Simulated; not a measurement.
# Timings for Si4NH13: PBE, CCSD(T) and more

Si4NH13 has 18 atoms, and is taken here as neutral and with spin multiplicity 1. A run at the CCSD(T)/def2-TZVPP level (381 basis functions) finished in 10 s, on one NVIDIA H100 GPU and 2 threads of an AMD EPYC 7R13 (Zen 3).

Neighbour distances: Si–Si 2.34 Å, Si–H 1.49 Å, N–H 1.01 Å. No bond of normal length joins Si4H10 and NH3, which come within 2.45 Å. Single points, computed with an electronic-structure code. Each one ran with one NVIDIA H100 GPU and 2 threads of an AMD EPYC 7R13 (Zen 3).

| Method | Basis | Energy (hartree) | Correlation energy (hartree) | HOMO–LUMO gap (eV) | Wall time | Notes |
| --- | --- | --- | --- | --- | --- | --- |
| BLYP-D4 | def2-TZVPP (381 functions) | −1220.56325 | – | – | 3.3 s |  |
| PBE-D4 | def2-TZVPP (381 functions) | −1219.91454 | – | – | 2.7 s |  |
| B97M-V | def2-TZVPP (381 functions) | −1220.29299 | – | – | 3.9 s |  |
| r²SCAN-D4 | def2-TZVPP (381 functions) | −1220.45216 | – | – | 3.5 s |  |
| B3LYP-D4 | def2-TZVPP (381 functions) | −1220.71861 | – | – | 3.5 s |  |
| PBE0-D4 | def2-TZVPP (381 functions) | −1220.04418 | – | 7.31 | 3.7 s |  |
| ωB97M-V | def2-TZVPP (381 functions) | −1220.44019 | – | – | 3.5 s |  |
| B2PLYP | def2-TZVPP (381 functions) | −1220.04474 | – | – | 2.9 s | 21 frozen orbitals |
| MP2 | def2-QZVPP (727 functions) | −1218.65147 | −0.81012 | – | 6.5 s | 21 frozen orbitals |
| RPA@PBE | def2-TZVPP (381 functions) | −1219.17107 | −1.44813 | – | 3.4 s | 21 frozen orbitals |
| CCSD(T) | def2-TZVPP (381 functions) | −1218.68872 | −0.88562 | – | 10 s | 21 frozen orbitals |

No ratio to PBE-D4/def2-TZVPP is drawn for the higher levels, because of different settings or a GPU on a shared host.

The CCSD(T)/def2-TZVPP run was launched with `dft run in.yaml --threads 2 --pin off --events-out ev --progress --plain --max-ram 20480MiB --backend cuda --devices 0, --max-vram 18GiB`.

Times are wall-clock times, each measured once on a host shared with other jobs, which makes it rough. Other jobs may have used the GPU too. The program was a development build of December 2026, and later builds may differ in speed. Unless noted, its times include a search for a lower state from other starts. The results hold for the settings shown, and need not be converged.
